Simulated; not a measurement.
# C4H5FN2S at 3 levels of theory: results, times and hardware

C4H5FN2S (SMILES Cc1nc(CF)ns1) has 13 atoms, and is taken here as neutral and with spin multiplicity 1. A run at the CCSD(T)/def2-SVP level (141 basis functions) took 17 s, on 4 threads of an Intel Xeon Platinum 8375C (Ice Lake).

Neighbour distances include: N–S 1.68 Å, C–S 1.76 Å, C–F 1.38 Å, C–N 1.31 to 1.37 Å. Single points, run with an electronic-structure code. Hardware for each run: 4 threads of an Intel Xeon Platinum 8375C (Ice Lake).
- MP2 (def2-TZVPP, 329 functions; 12 frozen orbitals): 7.2 s; energy −761.85427 hartree, correlation energy −1.46887 hartree
- CCSD(T) (def2-SVP, 141 functions; 12 frozen orbitals): 17 s; energy −761.07935 hartree, correlation energy −1.26417 hartree

No cost ratio is given, since the runs differ in settings.

Another geometry was used too. Neighbour distances include: N–S 1.63 Å, C–S 1.75 Å, C–F 1.37 Å, C–N 1.29 to 1.35 Å. Single point, computed with an electronic-structure code. Settings: def2-SVP (141 functions); no search from other starts. r²SCAN-D4 took 1.3 s on 4 threads of an Intel Xeon Platinum 8375C (Ice Lake). Result: energy −762.34602 hartree.

The CCSD(T)/def2-SVP run was launched with `dft run input.yaml --threads 4 --pin off --max-ram 7830MiB --events-out events.jsonl --progress --plain --runs-dir runs`.

Each time is the wall time of a single run on a shared host, where other jobs can slow it. The times of the program are those of a development build of December 2026. Unless noted, its times include a search for a lower state from other starts. Results belong to these settings; their convergence is not shown here.
